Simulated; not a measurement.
# How long does r²SCAN take for Al5C3N?

The system is a crystal of composition Al5C3N. A run at the r²SCAN level (18 atoms, 12×12×2 k mesh) needed 95 s, on 1 thread of an Arm Neoverse V1. Every run below took under five minutes.

Cell: 18 atoms, space group P6_3/mmc, edges of 3.280, 3.280 and 21.550 Å, angles of 90°, 90° and 120°, 11.15 Å³ per atom. Single points with forces, stress, populations and field gradients, run with an electronic-structure code. Settings: a 12×12×2 k mesh; no spin polarisation. Each run used 1 thread of an Arm Neoverse V1.

| Method | Basis | Gap (eV) | Pressure (GPa) | Largest force (eV/Å) | Wall time |
| --- | --- | --- | --- | --- | --- |
| PBE | PAW, 420 eV | 1.29 | 3.4 | 0.010 | 45 s |
| r²SCAN | PAW, 500 eV | 1.68 | 0.1 | 0.106 | 95 s |

No ratio is drawn from the two times, since the runs differ in settings.

The r²SCAN run was launched with `dft run input.yaml --threads 1 --pin off --max-ram 2560MiB --backend cpu --events-out ev --progress --plain --runs-dir out`.

Times are wall-clock times, each measured once on a shared host, where other jobs can slow it. The program was a development build of December 2026, and later builds may differ in speed. Gaps are read on the k mesh, which can miss the band edges. Results belong to these settings; their convergence is not shown here.
